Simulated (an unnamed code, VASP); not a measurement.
# YI at 3 levels of theory: results, times and hardware

The system is a crystal of composition YI. A run at the HSE06 level (4 atoms, 4×4×2 k mesh) needed 18 min in VASP, with 1 MPI rank on an Intel Xeon Platinum 8375C (Ice Lake).

Cell: 4 atoms, space group P-3m1, edges of 3.956, 3.956 and 11.079 Å, angles of 90°, 90° and 120°, 37.54 Å³ per atom. Single points with forces and stress, computed with VASP 6.6.1. Settings: no spin polarisation.
- PBE (plane waves to 520 eV with PAW (I, Y_sv); 8×8×3 mesh): 89 s with 1 MPI rank on an Intel Xeon Platinum 8559C (Emerald Rapids); no gap, pressure −0.1 GPa, largest force 0.124 eV/Å
- r²SCAN (plane waves to 550 eV with PAW (I, Y_sv); 7×7×2 mesh; also fields on a grid): 4.1 min with 1 MPI rank on an Intel Xeon; no gap, pressure 0.0 GPa, largest force 0.204 eV/Å
- HSE06 (plane waves to 400 eV with PAW (I, Y_sv); 4×4×2 mesh): 18 min with 1 MPI rank on an Intel Xeon Platinum 8375C (Ice Lake); no gap, pressure −0.4 GPa, largest force 0.247 eV/Å

No ratio to PBE is drawn for r²SCAN or HSE06, since the runs differ in hardware and settings. The times of r²SCAN and HSE06 include a first step with PBE, which took 59 s and 23 s.

The starting cell is the same as above. Relaxations of cell and atoms, computed with the unnamed code. Settings: a 12×12×4 k mesh; no spin polarisation. Each one ran with 1 thread of an Arm Neoverse V2.
- PBE (plane waves to 420 eV with PAW): relaxed volume 38.69 Å³/atom, no gap
- r²SCAN (plane waves to 500 eV with PAW): relaxed volume 36.94 Å³/atom, no gap

Each step of the HSE06 run was launched with `mpirun -np 1 vasp_std > vasp.out`.

Times are wall-clock times, each measured once on a host shared with other jobs, which makes it rough. The unnamed code was a development build of December 2026. The 4×4×2 mesh is coarse, and a denser one would cost more. The results hold for the settings shown, and need not be converged.
